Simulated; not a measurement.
What HF and r²SCAN cost for Si2PH2

Si2PH2 (SMILES [SiH]=P#[SiH]) has 5 atoms, and is taken here as neutral and with spin multiplicity 2. A run at the r²SCAN-D4/def2-SVP level (64 basis functions) finished in 4.2 s, on 1 thread of an Arm Neoverse V1.

Neighbour distances: Si–P 2.16 Å, Si–H 1.49 Å. Single points, computed with an electronic-structure code. Settings: unrestricted. Hardware for each run: 1 thread of an Arm Neoverse V1.

Method     Basis                    Energy (hartree)  Wall time  Notes
r²SCAN-D4  def2-SVP (64 functions)  −921.05386        4.2 s      no search from other starts
HF         STO-3G (29 functions)    −909.12828        0.54 s

No cost ratio is given, since the runs differ in settings. ⟨S²⟩ of the unrestricted determinant reaches 1.30, against 0.75 for a pure spin state.

The r²SCAN-D4/def2-SVP run was launched with:
    dft run input.yaml --threads 1 --pin off --max-ram 2610MiB --events-out events.jsonl --progress --plain --runs-dir runs

Each time is the wall time of a single run on a host shared with other jobs, which makes it rough. The program was a development build of December 2026, and later builds may differ in speed. Unless noted, its times include a search for a lower state from other starts. The results hold for the settings shown, and need not be converged.
